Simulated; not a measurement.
CuBr2: results and run times by method

The system is a crystal of composition CuBr2. A relaxation of cell and atoms at the r²SCAN level (3 atoms, 14×14×8 k mesh) took 7.3 min, on 1 thread of an Intel Xeon Platinum 8375C (Ice Lake). Every run below took under ten minutes.

Starting cell: 3 atoms, space group C2/m, edges of 4.519, 4.519 and 6.912 Å, angles of 113.2°, 113.2° and 45.5°, 30.33 Å³ per atom. Relaxations of cell and atoms, run with an electronic-structure code. Settings: a 14×14×8 k mesh; no spin polarisation.

Method  Basis        Relaxed volume (Å³/atom)  Gap (eV)  Wall time  Hardware
PBE     PAW, 420 eV  30.44                     none      2.3 min    1 thread, Arm Neoverse V2
r²SCAN  PAW, 500 eV  26.26                     none      7.3 min    1 thread, Intel Xeon Platinum 8375C (Ice Lake)

No cost ratio is given, since the runs differ in hardware and settings.

The r²SCAN run was launched with:
    dft run input.yaml --threads 1 --pin off --max-ram 2560MiB --backend cpu --events-out ev --progress --plain --runs-dir out

Each time is the wall time of a single run on a host shared with other jobs, which makes it rough. The times of the program are those of a development build of December 2026. The results hold for the settings shown, and need not be converged.
